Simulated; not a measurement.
# C5H7F3O2 at 8 levels of theory: results, times and hardware

C5H7F3O2 has 17 atoms, and is taken here as neutral and with spin multiplicity 1. A run at the CCSD(T)/def2-TZVPP level needed 26 s, on one NVIDIA H100 GPU and 4 threads of an AMD EPYC 7R13 (Zen 3). Every run below took under a minute.

Neighbour distances: C–F 1.32 to 1.34 Å, C–O 1.19 to 1.45 Å, C–C 1.52 to 1.55 Å, C–H 1.10 Å. Single points, computed with an electronic-structure code. Settings: def2-TZVPP. Hardware for each run: one NVIDIA H100 GPU and 4 threads of an AMD EPYC 7R13 (Zen 3).

| Method | Energy (hartree) | Dipole (D) | Wall time | Notes |
| --- | --- | --- | --- | --- |
| PBE-D4 | −644.32152 | 3.97 | 3.3 s | also forces |
| r²SCAN-D4 | −644.69596 | 4.09 | 3.1 s | also forces |
| B3LYP-D4 | −645.01917 | 4.11 | 4.5 s | also forces |
| PBE0-D4 | −644.33312 | 4.10 | 3.3 s | also forces |
| ωB97M-V | −644.80424 | 4.08 | 5.8 s | also forces |
| PBE-QIDH | −644.23400 | – | 5.1 s |  |
| MP2 | −643.75788 | – | 2.9 s |  |
| CCSD(T) | −643.87076 | – | 26 s |  |

No ratio to PBE-D4 is drawn for the higher levels, because of different settings or a GPU on a shared host.

Each time is the wall time of a single run on a host shared with other jobs, which makes it rough. Other jobs may have used the GPU too. The program was a development build of December 2026, and later builds may differ in speed. Unless noted, its times include a search for a lower state from other starts. Results belong to these settings; their convergence is not shown here.
